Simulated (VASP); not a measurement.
# What PBE and r²SCAN cost for Ag3S

The system is a crystal of composition Ag3S. A run at the r²SCAN-D3(BJ) level (4 atoms, 10×10×3 k mesh) took 7.8 min in VASP, with 1 MPI rank on an Intel Xeon Platinum 8488C (Sapphire Rapids).

Cell: 4 atoms, space group P-6m2, edges of 3.018, 3.018 and 9.375 Å, angles of 90°, 90° and 120°, 18.48 Å³ per atom. Single points with forces and stress, run with VASP 6.6.1. Settings: plane waves to 520 eV with PAW (Ag, S); a 10×10×3 k mesh; no spin polarisation. Each one ran with 1 MPI rank on an Intel Xeon Platinum 8488C (Sapphire Rapids).
- PBE: 63 s; no gap, pressure −3.2 GPa, largest force 0.124 eV/Å
- r²SCAN-D3(BJ) (also bands on a path): 7.8 min; no gap, pressure −6.9 GPa, largest force 0.150 eV/Å

No ratio is drawn from the two times, since the runs differ in settings.

The r²SCAN-D3(BJ) run was launched with `mpirun -np 1 vasp_std > vasp.out`.

Each time is the wall time of a single run on a host shared with other jobs, which makes it rough. Results belong to these settings; their convergence is not shown here.
